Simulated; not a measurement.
# What PBE and CCSD(T) cost for CGaSi

CGaSi has 3 atoms, and is taken here as neutral and with spin multiplicity 2. A run at the CCSD(T)/cc-pVTZ level (107 basis functions) needed 36 s, on one NVIDIA H100 GPU and 2 threads of an AMD EPYC 7R13 (Zen 3). Every run below took under a minute.

Neighbour distances: Ga–Si 2.52 Å, Si–C 1.75 Å. Single points, run with an electronic-structure code. Settings: cc-pVTZ (107 functions); unrestricted.

| Method | Energy (hartree) | Correlation energy (hartree) | Dipole (D) | Wall time | Hardware | Notes |
| --- | --- | --- | --- | --- | --- | --- |
| PBE | −2251.82142 | – | – | 7.5 s | 1 × NVIDIA H100 + 2 threads, AMD EPYC 7R13 (Zen 3) |  |
| r²SCAN | −2252.23956 | – | 4.28 | 6.5 s | 1 × NVIDIA H100 + 2 threads, AMD EPYC 7R13 (Zen 3) | also forces |
| HF | −2249.94798 | – | – | 19 s | 1 thread, AMD EPYC 7R13 (Zen 3) |  |
| B3LYP | −2252.36867 | – | – | 4.1 s | 1 × NVIDIA H100 + 2 threads, AMD EPYC 7R13 (Zen 3) |  |
| BHLYP | −2252.24408 | – | – | 14 s | 1 × NVIDIA H100 + 2 threads, AMD EPYC 7R13 (Zen 3) |  |
| PBE0 | −2251.87254 | – | 4.67 | 3.6 s | 1 × NVIDIA H100 + 2 threads, AMD EPYC 7R13 (Zen 3) | also forces |
| B2PLYP | −2251.72584 | – | – | 20 s | 1 × NVIDIA H100 + 2 threads, AMD EPYC 7R13 (Zen 3) | 20 frozen orbitals |
| RPA@PBE | −2250.37943 | −0.54158 | – | 18 s | 1 × NVIDIA H100 + 2 threads, AMD EPYC 7R13 (Zen 3) | 20 frozen orbitals |
| CCSD(T) | −2250.23295 | −0.28496 | – | 36 s | 1 × NVIDIA H100 + 2 threads, AMD EPYC 7R13 (Zen 3) | 20 frozen orbitals; also forces |

No ratio to PBE is drawn for the higher levels, because of different settings or searches for a lower state. ⟨S²⟩ of the unrestricted determinant reaches 2.32, against 0.75 for a pure spin state. The T1 diagnostic reaches 0.090, so coupled cluster is less dependable here than usual.

The CCSD(T) run was launched with `dft run in.yaml --threads 2 --pin off --events-out ev --progress --plain --max-ram 16896MiB --backend cuda --devices 0, --max-vram 18GiB`.

Times are wall-clock times, each measured once on a host shared with other jobs, which makes it rough. Other jobs may have used the GPU too. The program was a development build of December 2026, and later builds may differ in speed. Unless noted, its times include a search for a lower state from other starts. Results belong to these settings; their convergence is not shown here.
